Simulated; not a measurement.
# The cost of calculations on B12N11O

The system is a supercell of composition B12N11O with a charge of +1 per cell. A run at the HSE06 level (24 atoms, 1×1×1 shifted k mesh) finished in 3.6 s, on one NVIDIA H100 GPU and 4 threads of an AMD EPYC 7R13 (Zen 3).

Cell: 24 atoms, edges of 5.099, 5.099 and 7.649 Å, angles of 60°, 5.86 Å³ per atom. Single points with forces, populations and analysis of states, computed with an electronic-structure code. Settings: a 1×1×1 shifted k mesh; no spin polarisation; symmetry off.

| Method | Basis | Gap (eV) | Largest force (eV/Å) | Wall time | Hardware |
| --- | --- | --- | --- | --- | --- |
| r²SCAN | PAW, 500 eV | 5.84 | 0.131 | 3.1 s | 4 threads, AMD EPYC 7R13 (Zen 3) |
| HSE06 | PAW, 420 eV | 6.82 | 0.045 | 3.6 s | 1 × NVIDIA H100 + 4 threads, AMD EPYC 7R13 (Zen 3) |

No ratio is drawn from the two times, since the runs differ in hardware and settings.

The HSE06 run was launched with `dft run in.yaml --threads 4 --pin off --max-ram 42750MiB --runs-dir r --events-out ev --progress --plain --backend cuda --devices 0, --max-vram 37GiB`.

Times are wall-clock times, each measured once on a host shared with other jobs, which makes it rough. Other jobs may have used the GPU too. The times of the program are those of a development build of December 2026. Gaps lie between the cell's highest filled and lowest empty level on the k mesh. The 1×1×1 mesh is coarse, and a denser one would cost more. Results belong to these settings; their convergence is not shown here.
